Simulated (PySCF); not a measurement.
# How long does ωB97X take for CH2ORa?

CH2ORa has 5 atoms, and is taken here with a charge of +2 and with spin multiplicity 1. A run at the ωB97X level (78 basis functions) needed 2.8 s in PySCF, on 2 threads of an Intel Xeon Platinum 8488C (Sapphire Rapids), building on an earlier run. Every run below took under ten seconds.

Neighbour distances: Ra–O 2.61 Å, C–O 1.24 Å, C–H 1.12 Å. Single points with forces, run with PySCF 2.14.0. Settings: Ra CRENBL with ECP78, O def2-SVP, C def2-SVP, H def2-SVP (78 functions); density fitting; started from an earlier run. Each one ran with 2 threads of an Intel Xeon Platinum 8488C (Sapphire Rapids).

| Method | Energy (hartree) | HOMO–LUMO gap (eV) | Wall time |
| --- | --- | --- | --- |
| revPBE | −137.99135 | 3.86 | 2.6 s |
| r²SCAN | −137.94064 | 4.45 | 3.9 s |
| HF | −137.08821 | 13.07 | 0.80 s |
| ωB97X | −137.96358 | 11.19 | 2.8 s |

No ratio to revPBE is drawn for r²SCAN or ωB97X, because of a start from an earlier run.

The ωB97X run was launched with `OMP_NUM_THREADS=2 python run.py`.

Times are wall-clock times, each measured once on a shared host, where other jobs can slow it. The results hold for the settings shown, and need not be converged.
